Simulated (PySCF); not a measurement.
# The cost of calculations on C3H8Cl3NSi2

C3H8Cl3NSi2 (SMILES ClC(Cl)(Cl)C1C[SiH2]N[SiH2]1) has 17 atoms, and is taken here as neutral and with spin multiplicity 1. An NMR calculation at the PBE0/pcSseg-1 level (228 basis functions) needed 99 s in PySCF, on 1 thread of an Arm Neoverse N1.

Neighbour distances include: C–Cl 1.78 to 1.79 Å, Si–N 1.74 Å, Si–C 1.89 to 1.92 Å, C–C 1.52 to 1.53 Å. NMR calculations, run with PySCF 2.14.0 (with in-house routines). Settings: pcSseg-1 (228 functions); density fitting. Each run used 1 thread of an Arm Neoverse N1.

| Method | Mean C shielding (ppm) | Mean H shielding (ppm) | HOMO–LUMO gap (eV) | Wall time | Notes |
| --- | --- | --- | --- | --- | --- |
| CAM-B3LYP | 119.0 | 28.30 | 9.34 | 2.2 min |  |
| PBE0 | 119.7 | 27.96 | 6.49 | 99 s | continuum solvent, methanol |

No cost ratio is given, since the runs differ in settings.

Each time is the wall time of a single run on a host shared with other jobs, which makes it rough. The results hold for the settings shown, and need not be converged.
